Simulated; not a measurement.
# Timings for C4H9FSSi: r²SCAN, CCSD(T) and more

C4H9FSSi (SMILES CSC1C[SiH](F)C1) has 16 atoms, and is taken here as neutral and with spin multiplicity 1. A run at the CCSD(T)/def2-SVP level (151 basis functions) took 33 s, on 4 threads of an Arm Neoverse V1. Every run below took under a minute.

Neighbour distances include: Si–F 1.63 Å, C–S 1.82 to 1.83 Å, Si–C 1.88 Å, C–C 1.56 Å. Single points, run with an electronic-structure code. Hardware for each run: 4 threads of an Arm Neoverse V1.

| Method | Basis | Energy (hartree) | Correlation energy (hartree) | HOMO–LUMO gap (eV) | Dipole (D) | Wall time | Notes |
| --- | --- | --- | --- | --- | --- | --- | --- |
| PBE0 | def2-SVPD (226 functions) | −944.48512 | – | 6.57 | 1.30 | 7.2 s | also forces |
| MP2 | def2-TZVPP (365 functions) | −944.02012 | −1.23285 | – | – | 9.9 s | 15 frozen orbitals |
| CCSD(T) | def2-SVP (151 functions) | −943.31712 | −1.07796 | – | – | 33 s | 15 frozen orbitals |

No ratio to PBE0/def2-SVPD is drawn for MP2/def2-TZVPP or CCSD(T)/def2-SVP, since the runs differ in settings.

Another geometry was used too. Neighbour distances include: Si–F 1.61 Å, C–S 1.82 Å, Si–C 1.90 to 1.91 Å, C–C 1.54 Å. Single point, run with an electronic-structure code. Settings: def2-SVP (151 functions); no search from other starts. r²SCAN-D4 took 2.5 s on 4 threads of an Arm Neoverse V1. Result: energy −944.80589 hartree.

The CCSD(T)/def2-SVP run was launched with `dft run input.yaml --threads 4 --pin off --max-ram 7830MiB --events-out events.jsonl --progress --plain --runs-dir runs`.

Times are wall-clock times, each measured once on a shared host, where other jobs can slow it. The times of the program are those of a development build of December 2026. Unless noted, its times include a search for a lower state from other starts. Results belong to these settings; their convergence is not shown here.
